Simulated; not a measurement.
CHBeGeO at 3 levels of theory: results, times and hardware

CHBeGeO (SMILES [BeH][C]1=[Ge+][O]1) has 5 atoms, and is taken here with a charge of +1 and with spin multiplicity 1. A run at the CCSD(T)/def2-TZVPP level (143 basis functions) took 40 s, on 2 threads of an Intel Xeon at 2.5 GHz (Skylake/Cascade Lake).

Neighbour distances include: Ge–O 1.94 Å, Ge–C 2.01 Å, C–O 1.25 Å, Be–C 1.77 Å. Single points, computed with an electronic-structure code. Each one ran with 2 threads of an Intel Xeon at 2.5 GHz (Skylake/Cascade Lake).

Method     Basis                    Energy (hartree)  Wall time  Notes
r²SCAN-D4  def2-SVP (74 functions)  −2204.88203       1.9 s      no search from other starts
HF         STO-3G (34 functions)    −2177.76664       0.43 s

No cost ratio is given, since the runs differ in settings.

Another geometry was used too. Neighbour distances include: Ge–O 1.97 Å, Ge–C 2.02 Å, C–O 1.26 Å, Be–C 1.77 Å. Single point, computed with an electronic-structure code. Settings: def2-TZVPP (143 functions). CCSD(T) (11 frozen orbitals) took 40 s on 2 threads of an Intel Xeon at 2.5 GHz (Skylake/Cascade Lake). Result: energy −2203.74047 hartree, correlation energy −0.69175 hartree.

The CCSD(T)/def2-TZVPP run was launched with:
    dft run input.yaml --threads 2 --pin off --max-ram 4350MiB --events-out events.jsonl --progress --plain --runs-dir runs

Each time is the wall time of a single run on a host shared with other jobs, which makes it rough. The program was a development build of December 2026, and later builds may differ in speed. Unless noted, its times include a search for a lower state from other starts. The results hold for the settings shown, and need not be converged.
